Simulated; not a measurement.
# Timings for Si126P: PBE, HSE06 and more

The system is a supercell of composition Si126P. A run at the HSE06 level (127 atoms, 1×1×1 shifted k mesh) took 2.1 min, on one NVIDIA H100 GPU and 4 threads of an AMD EPYC 7R13 (Zen 3), building on an earlier run. Every run below took under five minutes.

Cell: 127 atoms, edges of 15.471 Å, angles of 60°, 20.62 Å³ per atom. Single points with forces, computed with an electronic-structure code. Settings: spin-polarised; total moment held. Each run used one NVIDIA H100 GPU and 4 threads of an AMD EPYC 7R13 (Zen 3).

| Method | Basis | k mesh | Gap (eV) | Largest force (eV/Å) | Net moment (μB) | Wall time | Notes |
| --- | --- | --- | --- | --- | --- | --- | --- |
| PBE | PAW (an earlier set), 420 eV | 2×2×2 shifted | none | 0.167 | 1.00 | 55 s | started from an earlier run; also populations, field gradients and analysis of states |
| r²SCAN | PAW (an earlier set), 500 eV | 2×2×2 shifted | 0.12 | 0.234 | 1.00 | 26 s |  |
| HSE06 | PAW (an earlier set), 420 eV | 1×1×1 shifted | – | 0.261 | – | 2.1 min | started from an earlier run; also populations, field gradients and analysis of states |

No ratio to PBE is drawn for r²SCAN or HSE06, since the runs differ in settings. At one k point in this cell, the results of HSE06 may be off.

Each time is the wall time of a single run on a shared host, where other jobs can slow it. Other jobs may have used the GPU too. The program was a development build of December 2026, and later builds may differ in speed. With spin, its times can include a search for a lower state. Gaps lie between the cell's highest filled and lowest empty level on the k mesh. Results belong to these settings; their convergence is not shown here.
